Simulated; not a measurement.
# How long does RPA@r²SCAN take for B2H4O2F2?

B2H4O2F2 has 10 atoms, and is taken here with a charge of +1 and with spin multiplicity 2. A run at the RPA@r²SCAN/aug-cc-pVTZ level (368 basis functions) finished in 63 s, on 4 threads of an Arm Neoverse V2.

Neighbour distances: B–F 1.34 Å, B–O 1.55 Å, O–H 0.96 Å, B–H 1.20 Å. Single point with forces, computed with an electronic-structure code. Settings: aug-cc-pVDZ (174 functions); unrestricted. B3LYP5 took 9.5 s on 4 threads of an Arm Neoverse V2. Result: energy −401.90114 hartree.

Another geometry was used too. Neighbour distances include: O–O 1.57 Å, B–F 1.00 to 1.56 Å, B–O 1.32 to 1.71 Å, O–H 1.14 to 1.20 Å. The geometry need not be a minimum. Single point, computed with an electronic-structure code. Settings: aug-cc-pVTZ (368 functions); unrestricted. RPA@r²SCAN (6 frozen orbitals) took 63 s on 4 threads of an Arm Neoverse V2. Result: energy −401.62231 hartree, correlation energy −1.82136 hartree.

The RPA@r²SCAN/aug-cc-pVTZ run was launched with `dft run in.yaml --threads 4 --pin off --events-out ev --progress --plain --max-ram 10444MiB`.

Times are wall-clock times, each measured once on a shared host, where other jobs can slow it. The program was a development build of December 2026, and later builds may differ in speed. Unless noted, its times include a search for a lower state from other starts. The results hold for the settings shown, and need not be converged.
